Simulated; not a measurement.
# What PBE and PBE0 cost for In9As8H24

In9As8H24 has 41 atoms, and is taken here as neutral and with spin multiplicity 2. A run at the PBE0-D4/def2-SVP level (610 basis functions) finished in 19 s, on one NVIDIA H100 GPU and 4 threads of an AMD EPYC 7R13 (Zen 3).

Neighbour distances: In–In 3.28 Å, In–As 2.60 to 2.80 Å, In–H 1.74 to 2.01 Å, As–H 1.53 to 1.55 Å. Single points, run with an electronic-structure code. Settings: def2-SVP (610 functions); unrestricted; no search from other starts; density fitting; core potential. Each run used one NVIDIA H100 GPU and 4 threads of an AMD EPYC 7R13 (Zen 3).
- PBE-D4 (started from an earlier run): 13 s; energy −19607.97749 hartree
- B97M-V (started from an earlier run): 23 s; energy −19607.38767 hartree
- PBE0-D4: 19 s; energy −19608.52578 hartree

No ratio to PBE-D4 is drawn for B97M-V or PBE0-D4, because of different settings or a start from an earlier run. A busy host probably lengthened the runs of PBE-D4 and B97M-V.

The PBE0-D4 run was launched with `dft run in.yaml --threads 4 --pin off --events-out ev --progress --plain --max-ram 46080MiB --backend cuda --devices 0, --max-vram 37GiB`.

Each time is the wall time of a single run on a host shared with other jobs, which makes it rough. Other jobs may have used the GPU too. The times of the program are those of a development build of December 2026. Results belong to these settings; their convergence is not shown here.
